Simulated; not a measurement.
# How long does r²SCAN take for C6H9NS?

C6H9NS (SMILES CC1CSCC1C#N) has 17 atoms, and is taken here as neutral and with spin multiplicity 1. A run at the r²SCAN-D4/def2-SVP level (161 basis functions) took 2.7 s, on 4 threads of an Arm Neoverse V1.

Neighbour distances: C–S 1.83 Å, C–N 1.14 Å, C–C 1.45 to 1.54 Å, C–H 1.09 to 1.10 Å. Single points, run with an electronic-structure code. Each one ran with 4 threads of an Arm Neoverse V1.

| Method | Basis | Energy (hartree) | Wall time | Notes |
| --- | --- | --- | --- | --- |
| r²SCAN-D4 | def2-SVP (161 functions) | −686.44918 | 2.7 s | no search from other starts |
| HF | STO-3G (53 functions) | −676.61373 | 0.28 s |  |

No ratio is drawn from the two times, since the runs differ in settings.

The r²SCAN-D4/def2-SVP run was launched with `dft run input.yaml --threads 4 --pin off --max-ram 7830MiB --events-out events.jsonl --progress --plain --runs-dir runs`.

Times are wall-clock times, each measured once on a shared host, where other jobs can slow it. The times of the program are those of a development build of December 2026. Unless noted, its times include a search for a lower state from other starts. The results hold for the settings shown, and need not be converged.
